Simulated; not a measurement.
# What PBEsol and HSE06 cost for Mg8Al16NO31

The system is a supercell of composition Mg8Al16NO31 with a charge of −1 per cell. A run at the HSE06 level (56 atoms, 1×1×1 shifted k mesh) needed 37 s, on one NVIDIA H100 GPU and 2 threads of an AMD EPYC 7R13 (Zen 3). Every run below took under a minute.

Cell: 56 atoms, edges of 8.106 Å, angles of 90°, 9.51 Å³ per atom. Single point with forces, populations and analysis of states, run with an electronic-structure code. Settings: plane waves to 420 eV with PAW; a 1×1×1 shifted k mesh; no spin polarisation; symmetry off. HSE06 took 37 s on one NVIDIA H100 GPU and 2 threads of an AMD EPYC 7R13 (Zen 3). Result: gap 6.47 eV, largest force 0.132 eV/Å.

Starting cell: 56 atoms, edges of 8.106 Å, angles of 90°, 9.51 Å³ per atom. Its atoms' positions may differ from those above. Relaxation of the atoms, run with an electronic-structure code. Further output: populations and fields on a grid. Settings: plane waves to 420 eV with PAW; a 1×1×1 shifted k mesh; no spin polarisation; symmetry off. PBEsol took 26 s on one NVIDIA H100 GPU and 2 threads of an AMD EPYC 7R13 (Zen 3). Result: gap 4.77 eV.

The HSE06 run was launched with `dft run in.yaml --threads 2 --pin off --max-ram 20900MiB --runs-dir r --events-out ev --progress --plain --backend cuda --devices 0, --max-vram 18GiB`.

Each time is the wall time of a single run on a shared host, where other jobs can slow it. Other jobs may have used the GPU too. The times of the program are those of a development build of December 2026. Gaps lie between the cell's highest filled and lowest empty level on the k mesh. The 1×1×1 mesh is coarse, and a denser one would cost more. The results hold for the settings shown, and need not be converged.
